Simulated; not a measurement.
# C3H9In: results and run times by method

C3H9In has 13 atoms, and is taken here as neutral and with spin multiplicity 3, which need not be its ground state. A run at the PBE0-D4/def2-TZVP level (197 basis functions) took 6.5 s, on 4 threads of an Arm Neoverse V2. Every run below took under ten seconds.

Neighbour distances: In–C 2.20 Å, C–C 1.52 to 1.53 Å, In–H 1.74 Å, C–H 1.10 to 1.11 Å. Single points, run with an electronic-structure code. Settings: def2-TZVP (197 functions); unrestricted; no search from other starts; core potential. Each run used 4 threads of an Arm Neoverse V2.

| Method | Energy (hartree) | Wall time | Notes |
| --- | --- | --- | --- |
| PBE-D4 | −309.57485 | 3.5 s | started from an earlier run |
| r²SCAN-D4 | −309.73995 | 8.0 s | started from an earlier run |
| PBE0-D4 | −309.59363 | 6.5 s |  |

No ratio to PBE-D4 is drawn for r²SCAN-D4 or PBE0-D4, because of different settings or a start from an earlier run.

The PBE0-D4 run was launched with `dft run in.yaml --threads 4 --pin off --events-out ev --progress --plain --max-ram 3916MiB`.

Times are wall-clock times, each measured once on a host shared with other jobs, which makes it rough. The program was a development build of December 2026, and later builds may differ in speed. The results hold for the settings shown, and need not be converged.
